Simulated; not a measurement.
# C10H14Br2MnO4: results and run times by method

C10H14Br2MnO4 has 31 atoms, and is taken here with a charge of +1 and with spin multiplicity 3, which need not be its ground state. A run at the PBE0-D4/def2-TZVP level (659 basis functions) finished in 9.0 s, on one NVIDIA H100 GPU and 2 threads of an AMD EPYC 7R13 (Zen 3), building on an earlier run.

Neighbour distances include: Br–Br 2.88 Å, Mn–Br 2.48 Å, Mn–O 1.87 to 1.89 Å, C–O 1.29 to 1.30 Å. Single points, computed with an electronic-structure code. Settings: def2-TZVP (659 functions); unrestricted; no search from other starts; density fitting; started from an earlier run. Each run used one NVIDIA H100 GPU and 2 threads of an AMD EPYC 7R13 (Zen 3).
- PBE-D4: 5.5 s; energy −6988.12788 hartree
- PBE0-D4: 9.0 s; energy −6988.29161 hartree

No cost ratio is given, because of a start from an earlier run. ⟨S²⟩ of the unrestricted determinant reaches 3.19, against 2.00 for a pure spin state.

The PBE0-D4 run was launched with `dft run in.yaml --threads 2 --pin off --events-out ev --progress --plain --max-ram 22528MiB --backend cuda --devices 0, --max-vram 18GiB`.

Each time is the wall time of a single run on a host shared with other jobs, which makes it rough. Other jobs may have used the GPU too. The program was a development build of December 2026, and later builds may differ in speed. The results hold for the settings shown, and need not be converged.
